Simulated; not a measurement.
# The cost of calculations on SiC

The system is a periodic cell of composition SiC. A run at the HSE06 level (64 atoms, 1×1×1 shifted k mesh) needed 12 s, on one NVIDIA GB300 GPU and 8 threads of an Arm Neoverse V2. Every run below took under a minute.

Cell: 64 atoms, space group P1, edges of 8.714, 8.714 and 9.045 Å, angles of 90°, 10.73 Å³ per atom. Single points with forces, populations and analysis of states, run with an electronic-structure code. Settings: plane waves to 420 eV with PAW; a 1×1×1 shifted k mesh; no spin polarisation; symmetry off. Each one ran with one NVIDIA GB300 GPU and 8 threads of an Arm Neoverse V2.

| Method | Gap (eV) | Largest force (eV/Å) | Wall time | Notes |
| --- | --- | --- | --- | --- |
| PBEsol | 0.96 | 23.611 | 2.5 s | also stress |
| HSE06 | – | 24.355 | 12 s |  |

No ratio is drawn from the two times, since the runs differ in settings. At one k point in this cell, the results of HSE06 may be off. The forces show that the atoms are well away from equilibrium.

The HSE06 run was launched with `dft run in.yaml --threads 8 --pin off --max-ram 118750MiB --runs-dir r --events-out ev --progress --plain --backend cuda --devices 0,`.

Each time is the wall time of a single run on a host shared with other jobs, which makes it rough. Other jobs may have used the GPU too. The program was a development build of December 2026, and later builds may differ in speed. Gaps are read on the k mesh, which can miss the band edges. The 1×1×1 mesh is coarse, and a denser one would cost more. The results hold for the settings shown, and need not be converged.
